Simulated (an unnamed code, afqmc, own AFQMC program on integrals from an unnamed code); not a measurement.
# The cost of calculations on HClF

HClF has 3 atoms, and is taken here as neutral and with spin multiplicity 2. A run at the CCSDT(Q)/cc-pVDZ level (37 basis functions) took 20 s in the unnamed code, on 1 thread of an Arm Neoverse V1.

Neighbour distances: Cl–H 1.54 Å. No bond of normal length joins HCl and F, which come within 1.25 Å. The geometry need not be a minimum. Single points, computed with the unnamed code.

| Method | Basis | Energy (hartree) | Correlation energy (hartree) | Wall time | Hardware | Notes |
| --- | --- | --- | --- | --- | --- | --- |
| BLYP | cc-pVDZ (37 functions) | −560.54241 | – | 3.9 s | 1 thread, Arm Neoverse V1 | unrestricted |
| PBE | cc-pVDZ (37 functions) | −560.27048 | – | 4.2 s | 1 thread, Arm Neoverse V1 | unrestricted |
| B97M-V | cc-pVDZ (37 functions) | −560.38646 | – | 17 s | 1 thread, Arm Neoverse V1 | unrestricted |
| r²SCAN | cc-pVDZ (37 functions) | −560.47444 | – | 9.5 s | 1 thread, Arm Neoverse V1 | unrestricted |
| HF | cc-pVDZ (37 functions) | −559.41813 | – | 0.69 s | 1 thread, Arm Neoverse V1 | unrestricted |
| B3LYP | cc-pVDZ (37 functions) | −560.55615 | – | 4.0 s | 1 thread, Arm Neoverse V1 | unrestricted |
| PBE0 | cc-pVDZ (37 functions) | −560.29070 | – | 3.4 s | 1 thread, Arm Neoverse V1 | unrestricted |
| ωB97M-V | cc-pVDZ (37 functions) | −560.47755 | – | 13 s | 1 thread, Arm Neoverse V1 | unrestricted |
| B2PLYP | cc-pVDZ (37 functions) | −560.31340 | – | 4.9 s | 1 thread, Arm Neoverse V1 | 6 frozen orbitals; unrestricted |
| MP2 | def2-SVP (37 functions) | −559.49482 | −0.33031 | 1.4 s | 1 thread, Arm Neoverse V1 | 6 frozen orbitals; restricted open-shell |
| RPA@PBE | cc-pVDZ (37 functions) | −559.94577 | −0.60049 | 7.0 s | 1 thread, Arm Neoverse V1 | 6 frozen orbitals; unrestricted |
| SC-NEVPT2(3,3) | cc-pVDZ (37 functions) | −559.74101 | – | 2.5 s | 1 thread, Arm Neoverse V1 | frozen core; restricted open-shell |
| CCSD(T) | cc-pVDZ (37 functions) | −559.76704 | −0.34890 | 3.6 s | 1 thread, Arm Neoverse V1 | 6 frozen orbitals; unrestricted |
| CCSD(T) | def2-TZVPP (87 functions) | −559.94822 | −0.48642 | 6.0 s | 1 × NVIDIA H100 + 1 thread, AMD EPYC 7R13 (Zen 3) | 6 frozen orbitals; unrestricted |
| CCSDT(Q) | cc-pVDZ (37 functions) | −559.76854 | −0.35040 | 20 s | 1 thread, Arm Neoverse V1 | 6 frozen orbitals; unrestricted |

No ratio to PBE/cc-pVDZ is drawn for the higher levels, because of different hardware or settings or searches for a lower state. CCSDT(Q)/cc-pVDZ lies 1.50 millihartree below CCSD(T)/cc-pVDZ.

The geometry is the same as above. Single point, run with afqmc (an in-house AFQMC program). Settings: cc-pVTZ (78 functions); unrestricted; 15 correlated electrons; integrals made beforehand. AFQMC/CISD (phaseless, with the CISD trial state; statistical error 0.21 millihartree) result: energy −559.94814 hartree.

The CCSDT(Q)/cc-pVDZ run was launched with `dft run in.yaml --threads 1 --pin off --events-out ev --progress --plain --max-ram 2393MiB`.

Each time is the wall time of a single run on a shared host, where other jobs can slow it. Other jobs may have used the GPU too. The times of the unnamed code are those of a development build of December 2026. Unless noted, its times include a search for a lower state from other starts. Results belong to these settings; their convergence is not shown here.
